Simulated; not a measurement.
# The cost of calculations on HfB17O27

The system is a supercell of composition HfB17O27 with a charge of −1 per cell. A run at the HSE06 level (45 atoms, 1×1×1 shifted k mesh) took 14 s, on 8 threads of an AMD EPYC 9R45 (Zen 5), building on an earlier run. Every run below took under a minute.

Cell: 45 atoms, edges of 7.531, 7.531 and 8.366 Å, angles of 90°, 90° and 120°, 9.13 Å³ per atom. Single points with forces, run with an electronic-structure code. Settings: a 1×1×1 shifted k mesh; no spin polarisation. Each run used 8 threads of an AMD EPYC 9R45 (Zen 5).

| Method | Basis | Gap (eV) | Largest force (eV/Å) | Wall time | Notes |
| --- | --- | --- | --- | --- | --- |
| PBEsol | PAW (an earlier set), 550 eV | 2.19 | 0.037 | 2.1 s |  |
| r²SCAN | PAW (an earlier set), 500 eV | 2.75 | 0.531 | 2.7 s |  |
| HSE06 | PAW (an earlier set), 420 eV | 3.61 | 0.627 | 14 s | started from an earlier run; also populations and analysis of states |

No ratio to PBEsol is drawn for r²SCAN or HSE06, since the runs differ in settings.

The HSE06 run was launched with `dft run input.yaml --threads 8 --pin off --max-ram 19783MiB --backend cpu --events-out ev --progress --plain --runs-dir out`.

Times are wall-clock times, each measured once on a shared host, where other jobs can slow it. The program was a development build of December 2026, and later builds may differ in speed. Gaps lie between the cell's highest filled and lowest empty level on the k mesh. The 1×1×1 mesh is coarse, and a denser one would cost more. The results hold for the settings shown, and need not be converged.
